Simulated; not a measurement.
# How long does CCSD(T) take for C6H5BO3?

C6H5BO3 (SMILES BC1=C(O)C(=O)C=CC1=O) has 15 atoms, and is taken here as neutral and with spin multiplicity 1. A run at the CCSD(T)/def2-SVP level (165 basis functions) took 3.8 min, on 2 threads of an Intel Xeon at 2.5 GHz (Skylake/Cascade Lake). Every run below took under five minutes.

Neighbour distances include: C–O 1.21 to 1.31 Å, C–C 1.34 to 1.51 Å, B–C 1.54 Å, O–H 0.98 Å. Single points, computed with an electronic-structure code. Each one ran with 2 threads of an Intel Xeon at 2.5 GHz (Skylake/Cascade Lake).
- MP2 (def2-TZVPP, 380 functions; 10 frozen orbitals): 77 s; energy −481.24193 hartree, correlation energy −1.70035 hartree
- CCSD(T) (def2-SVP, 165 functions; 10 frozen orbitals): 3.8 min; energy −480.46566 hartree, correlation energy −1.48052 hartree

No cost ratio is given, since the runs differ in settings.

Another geometry was used too. Neighbour distances include: C–O 1.22 to 1.33 Å, C–C 1.33 to 1.50 Å, B–C 1.55 Å, O–H 0.98 Å. Single point, run with an electronic-structure code. Settings: def2-SVP (165 functions); no search from other starts. r²SCAN-D4 took 8.1 s on 2 threads of an Intel Xeon at 2.5 GHz (Skylake/Cascade Lake). Result: energy −481.51001 hartree, HOMO–LUMO gap 1.83 eV.

The CCSD(T)/def2-SVP run was launched with `dft run input.yaml --threads 2 --pin off --max-ram 5220MiB --events-out events.jsonl --progress --plain --runs-dir runs`.

Each time is the wall time of a single run on a shared host, where other jobs can slow it. The program was a development build of December 2026, and later builds may differ in speed. Unless noted, its times include a search for a lower state from other starts. Results belong to these settings; their convergence is not shown here.
